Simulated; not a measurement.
# Os2O4: results and run times by method

Os2O4 has 6 atoms, and is taken here with a charge of +1 and with spin multiplicity 2. A run at the MP2/def2-TZVP level (204 basis functions) finished in 9.5 s, on 4 threads of an Arm Neoverse V2, building on an earlier run.

Neighbour distances: Os–Os 2.26 Å, Os–O 1.69 to 2.02 Å, O–O 1.34 Å. Single points, run with an electronic-structure code. Settings: def2-TZVP (204 functions); unrestricted; no search from other starts; core potential; started from an earlier run. Each run used 4 threads of an Arm Neoverse V2.

| Method | Energy (hartree) | Correlation energy (hartree) | Wall time | Notes |
| --- | --- | --- | --- | --- |
| PBE-D4 | −481.86305 | – | 5.5 s | also forces |
| B97M-V | −481.87957 | – | 30 s |  |
| r²SCAN-D4 | −481.96782 | – | 28 s |  |
| LC-ωPBE | −481.76662 | – | 19 s |  |
| PBE0-D4 | −481.63512 | – | 22 s |  |
| PBE-QIDH | −481.24310 | – | 17 s | 4 frozen orbitals |
| MP2 | −480.54469 | −1.75622 | 9.5 s | 4 frozen orbitals |

No ratio to PBE-D4 is drawn for the higher levels, since the runs differ in settings. ⟨S²⟩ of the unrestricted determinant reaches 3.27, against 0.75 for a pure spin state.

The MP2 run was launched with `dft run in.yaml --threads 4 --pin off --events-out ev --progress --plain --max-ram 4787MiB`.

Times are wall-clock times, each measured once on a shared host, where other jobs can slow it. The times of the program are those of a development build of December 2026. Results belong to these settings; their convergence is not shown here.
